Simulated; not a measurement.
# The cost of calculations on CH3SSi

CH3SSi (SMILES [SiH2]=C[S-]) has 6 atoms, and is taken here with a charge of −1 and with spin multiplicity 1. A run at the CCSD(T)/def2-TZVPPD level (187 basis functions) took 33 s, on 2 threads of an Arm Neoverse V2. Every run below took under a minute.

Neighbour distances: C–S 1.67 Å, Si–C 1.82 Å, Si–H 1.51 Å, C–H 1.10 Å. Single points, run with an electronic-structure code. Settings: def2-TZVPPD (187 functions). Hardware for each run: 2 threads of an Arm Neoverse V2.

| Method | Energy (hartree) | Correlation energy (hartree) | HOMO–LUMO gap (eV) | Wall time | Notes |
| --- | --- | --- | --- | --- | --- |
| PBE-D4 | −727.26320 | – | – | 1.9 s |  |
| r²SCAN-D4 | −727.55030 | – | – | 4.1 s |  |
| B3LYP-D4 | −727.68026 | – | – | 3.1 s |  |
| PBE0-D4 | −727.31772 | – | 3.32 | 2.8 s |  |
| ωB97M-V | −727.55530 | – | – | 9.0 s |  |
| CCSD(T) | −726.61497 | −0.54200 | – | 33 s | 11 frozen orbitals |

At the same numerical settings on the same kind of machine, r²SCAN-D4 took about 2.2 times as long as PBE-D4, ωB97M-V about 4.9 times and CCSD(T) about 18 times.

The CCSD(T) run was launched with `dft run in.yaml --threads 2 --pin off --events-out ev --progress --plain --max-ram 4352MiB`.

Each time is the wall time of a single run on a host shared with other jobs, which makes it rough. The program was a development build of December 2026, and later builds may differ in speed. Unless noted, its times include a search for a lower state from other starts. The results hold for the settings shown, and need not be converged.
